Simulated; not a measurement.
Timings for InSnH4F: HF and r²SCAN

InSnH4F has 7 atoms, and is taken here as neutral and with spin multiplicity 1. A run at the r²SCAN-D4/def2-SVP level (86 basis functions) took 0.86 s, on 2 threads of an Intel Xeon 6975P-C (Granite Rapids). Every run below took under ten seconds.

Neighbour distances include: In–Sn 3.09 Å, Sn–F 2.32 Å, In–F 2.26 Å, Sn–H 2.02 Å. Single points, run with an electronic-structure code. Each run used 2 threads of an Intel Xeon 6975P-C (Granite Rapids).

Method     Basis                    Energy (hartree)  HOMO–LUMO gap (eV)  Wall time  Notes
r²SCAN-D4  def2-SVP (86 functions)  −506.65241        2.19                0.86 s     no search from other starts; core potential
HF         STO-3G (63 functions)    −11746.39647      –                   0.58 s

No cost ratio is given, since the runs differ in settings.

The r²SCAN-D4/def2-SVP run was launched with:
    dft run input.yaml --threads 2 --pin off --max-ram 4350MiB --events-out events.jsonl --progress --plain --runs-dir runs

Each time is the wall time of a single run on a host shared with other jobs, which makes it rough. The times of the program are those of a development build of December 2026. Unless noted, its times include a search for a lower state from other starts. Results belong to these settings; their convergence is not shown here.
